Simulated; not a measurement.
# The cost of calculations on VCu3Te4

The system is a crystal of composition VCu3Te4. A run at the HSE06 level (8 atoms, 4×4×4 k mesh) took 4.2 min, on 4 threads of an Arm Neoverse V2.

Cell: 8 atoms, space group P-43m, edges of 5.906 Å, angles of 90°, 25.75 Å³ per atom. Single points with forces, stress and bands on a path, computed with an electronic-structure code. Settings: a 4×4×4 k mesh; no spin polarisation.

| Method | Basis | Gap (eV) | Pressure (GPa) | Largest force (eV/Å) | Wall time | Hardware | Notes |
| --- | --- | --- | --- | --- | --- | --- | --- |
| PBE | PAW, 420 eV | 0.59 | 1.5 | 0.272 | 14 s | 2 threads, Arm Neoverse V1 |  |
| r²SCAN | PAW, 500 eV | 0.75 | 0.0 | 0.000 | 15 s | 4 threads, Arm Neoverse V2 | also fields on a grid |
| HSE06 | PAW, 420 eV | 1.15 | 0.2 | 0.310 | 4.2 min | 4 threads, Arm Neoverse V2 |  |
| PBE0 | PAW, 420 eV | 1.80 | 0.1 | 0.331 | 4.5 min | 4 threads, Arm Neoverse V2 |  |

No ratio to PBE is drawn for r²SCAN, HSE06 or PBE0, since the runs differ in hardware or settings. The gap is 0.56 eV wider with HSE06 than with PBE.

Starting cell: 8 atoms, space group P-43m, edges of 5.954 Å, angles of 90°, 26.38 Å³ per atom. Relaxation of cell and atoms, run with an electronic-structure code. Further output: fields on a grid. Settings: plane waves to 500 eV with PAW; a 4×4×4 k mesh; no spin polarisation. r²SCAN took 43 s on 4 threads of an Arm Neoverse V2. Result: relaxed volume 25.75 Å³/atom, gap 0.75 eV.

The HSE06 run was launched with `dft run input.yaml --threads 4 --pin off --max-ram 5529MiB --backend cpu --events-out ev --progress --plain --runs-dir out`.

Times are wall-clock times, each measured once on a shared host, where other jobs can slow it. The times of the program are those of a development build of December 2026. Gaps are read on the k mesh, which can miss the band edges. The results hold for the settings shown, and need not be converged.
